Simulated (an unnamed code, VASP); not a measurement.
# What r²SCAN cost for Cd5TeS4

The system is a crystal of composition Cd5TeS4. A relaxation of cell and atoms at the r²SCAN+rVV10 level (10 atoms, 8×8×2 k mesh) took 39 s in the unnamed code, on 4 threads of an AMD EPYC 9R45 (Zen 5).

Starting cell: 10 atoms, space group P4/mmm, edges of 3.400, 3.400 and 17.564 Å, angles of 90°, 20.30 Å³ per atom. Relaxation of cell and atoms, run with the unnamed code. Further output: fields on a grid. Settings: plane waves to 500 eV with PAW; an 8×8×2 k mesh; no spin polarisation. r²SCAN+rVV10 took 39 s on 4 threads of an AMD EPYC 9R45 (Zen 5). Result: relaxed volume 20.83 Å³/atom, no gap.

The cell is the same as at the start above. Single point with forces and stress, computed with VASP 6.6.1. Settings: plane waves to 500 eV with PAW (Cd, S, Te); a 6×6×2 k mesh; no spin polarisation; PBEsol with 1 MPI rank on an AMD EPYC (Zen 5). Result: no gap, pressure 0.4 GPa, largest force 0.027 eV/Å.

The r²SCAN+rVV10 run was launched with `dft run input.yaml --threads 4 --pin off --max-ram 4608MiB --backend cpu --events-out ev --progress --plain --runs-dir out`.

Each time is the wall time of a single run on a host shared with other jobs, which makes it rough. The unnamed code was a development build of December 2026, and later builds may differ in speed. Results belong to these settings; their convergence is not shown here.
